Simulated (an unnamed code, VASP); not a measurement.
# What PBE and HSE06 cost for Si12O23Cl

The system is a supercell of composition Si12O23Cl with a charge of +1 per cell. A run at the HSE06 level (36 atoms, 1×1×1 shifted k mesh) finished in 19 s in the unnamed code, on 8 threads of an Arm Neoverse V2, building on an earlier run.

Cell: 36 atoms, edges of 7.454, 7.454 and 10.042 Å, angles of 70.3°, 70.3° and 71.4°, 13.36 Å³ per atom. Single points with forces, run with the unnamed code. Settings: a 1×1×1 shifted k mesh; no spin polarisation. Hardware for each run: 8 threads of an Arm Neoverse V2.

| Method | Basis | Gap (eV) | Largest force (eV/Å) | Wall time | Notes |
| --- | --- | --- | --- | --- | --- |
| PBE | PAW (an earlier set), 550 eV | 5.84 | 0.013 | 3.2 s |  |
| r²SCAN | PAW (an earlier set), 500 eV | 6.54 | 0.368 | 4.8 s |  |
| HSE06 | PAW (an earlier set), 420 eV | 7.72 | 0.450 | 19 s | started from an earlier run; also populations and analysis of states |

No ratio to PBE is drawn for r²SCAN or HSE06, since the runs differ in settings.

Another structure of this composition: 36 atoms, edges of 8.780, 8.780 and 8.558 Å, angles of 90°, 90° and 120°, 15.87 Å³ per atom. Single points with forces and stress, run with VASP 6.6.1. Settings: plane waves to 520 eV with PAW (Cl, O, Si); a 3×3×2 k mesh; no spin polarisation. Each one ran with one NVIDIA H100 GPU and 1 MPI rank on an AMD EPYC 7R13 (Zen 3).

| Method | Largest force (eV/Å) | Notes |
| --- | --- | --- |
| PBE | 0.042 | also fields on a grid |
| r²SCAN | 0.319 | also field gradients |

The HSE06 run was launched with `dft run input.yaml --threads 8 --pin off --max-ram 19783MiB --backend cpu --events-out ev --progress --plain --runs-dir out`.

Times are wall-clock times, each measured once on a host shared with other jobs, which makes it rough. Other jobs may have used the GPU too. The times of the unnamed code are those of a development build of December 2026. Gaps lie between the cell's highest filled and lowest empty level on the k mesh. The 1×1×1 mesh is coarse, and a denser one would cost more. The results hold for the settings shown, and need not be converged.
